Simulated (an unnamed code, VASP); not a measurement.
# The cost of calculations on Na3BiO3

The system is a crystal of composition Na3BiO3. A relaxation of cell and atoms at the r²SCAN+rVV10 level (7 atoms, 6×6×6 k mesh) took 83 s in the unnamed code, on 4 threads of an Intel Xeon Platinum 8259CL (Cascade Lake).

Starting cell: 7 atoms, space group R3m, edges of 6.050 Å, angles of 115.9°, 16.09 Å³ per atom. Relaxation of cell and atoms, computed with the unnamed code. Settings: plane waves to 500 eV with PAW; a 6×6×6 k mesh; no spin polarisation. r²SCAN+rVV10 took 83 s on 4 threads of an Intel Xeon Platinum 8259CL (Cascade Lake). Result: relaxed volume 15.73 Å³/atom, gap 3.27 eV.

The cell is the same as at the start above. Single point with forces and stress, computed with VASP 6.6.1. Settings: plane waves to 600 eV with PAW (Bi_d, Na_pv, O); a 6×6×6 k mesh; no spin polarisation; PBEsol. Result: gap 2.86 eV, pressure 0.1 GPa, largest force 0.096 eV/Å.

A busy host probably lengthened the run of PBEsol.

The r²SCAN+rVV10 run was launched with `dft run input.yaml --threads 4 --pin off --max-ram 4608MiB --backend cpu --events-out ev --progress --plain --runs-dir out`.

Times are wall-clock times, each measured once on a shared host, where other jobs can slow it. The times of the unnamed code are those of a development build of December 2026. Gaps are read on the k mesh, which can miss the band edges. The results hold for the settings shown, and need not be converged.
